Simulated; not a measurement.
# What r²SCAN and PBE0 cost for C2H9BOSi

C2H9BOSi (SMILES CB(C)O[SiH3]) has 14 atoms, and is taken here as neutral and with spin multiplicity 3, which need not be its ground state. A run at the PBE0/def2-SVPD level (179 basis functions) needed 15 s, on 2 threads of an Intel Xeon at 2.7 GHz.

Neighbour distances include: Si–O 1.67 Å, B–O 1.37 Å, B–C 1.58 Å, Si–H 1.49 Å. Single point, run with an electronic-structure code. Settings: def2-SVPD (179 functions); unrestricted. PBE0 took 15 s on 2 threads of an Intel Xeon at 2.7 GHz. Result: energy −470.51207 hartree.

Another geometry was used too. Neighbour distances include: Si–O 1.61 Å, B–O 1.33 Å, B–C 1.59 Å, Si–H 1.46 to 1.47 Å. Single point, computed with an electronic-structure code. Settings: def2-SVP (119 functions); unrestricted; no search from other starts. r²SCAN-D4 took 3.6 s on 2 threads of an Intel Xeon at 2.7 GHz. Result: energy −470.71265 hartree.

The PBE0/def2-SVPD run was launched with `dft run input.yaml --threads 2 --pin off --max-ram 4350MiB --events-out events.jsonl --progress --plain --runs-dir runs`.

Times are wall-clock times, each measured once on a shared host, where other jobs can slow it. The program was a development build of December 2026, and later builds may differ in speed. Unless noted, its times include a search for a lower state from other starts. Results belong to these settings; their convergence is not shown here.
